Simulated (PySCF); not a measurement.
# Timings for C13H13NO3S: PBE, B3LYP and more

C13H13NO3S (SMILES COC(=O)c1c(SC)nc2ccccc2c1OC) has 31 atoms, and is taken here as neutral and with spin multiplicity 1. An NMR calculation at the B3LYP/pcSseg-1 level (378 basis functions) finished in 6.9 min in PySCF, on 1 thread of an Intel Xeon Platinum 8259CL (Cascade Lake). Every run below took under ten minutes.

Neighbour distances include: C–S 1.75 to 1.81 Å, C–O 1.20 to 1.42 Å, C–N 1.30 to 1.35 Å, C–C 1.37 to 1.49 Å. NMR calculations, run with PySCF 2.14.0 (with in-house routines). Settings: pcSseg-1 (378 functions); density fitting. Each one ran with 1 thread of an Intel Xeon Platinum 8259CL (Cascade Lake).
- PBE: 8.8 min; mean C shielding 62.2 ppm, mean H shielding 26.53 ppm, HOMO–LUMO gap 2.92 eV
- B3LYP: 6.9 min; mean C shielding 58.8 ppm, mean H shielding 26.71 ppm, HOMO–LUMO gap 4.32 eV
- PBE0 (also fields on a grid): 7.9 min; mean C shielding 64.8 ppm, mean H shielding 26.56 ppm, HOMO–LUMO gap 4.67 eV

No ratio to PBE is drawn for B3LYP or PBE0, because of different settings or possibly different loads on the hosts. A busy host probably lengthened the runs of PBE, B3LYP and PBE0.

Each time is the wall time of a single run on a host shared with other jobs, which makes it rough. Results belong to these settings; their convergence is not shown here.
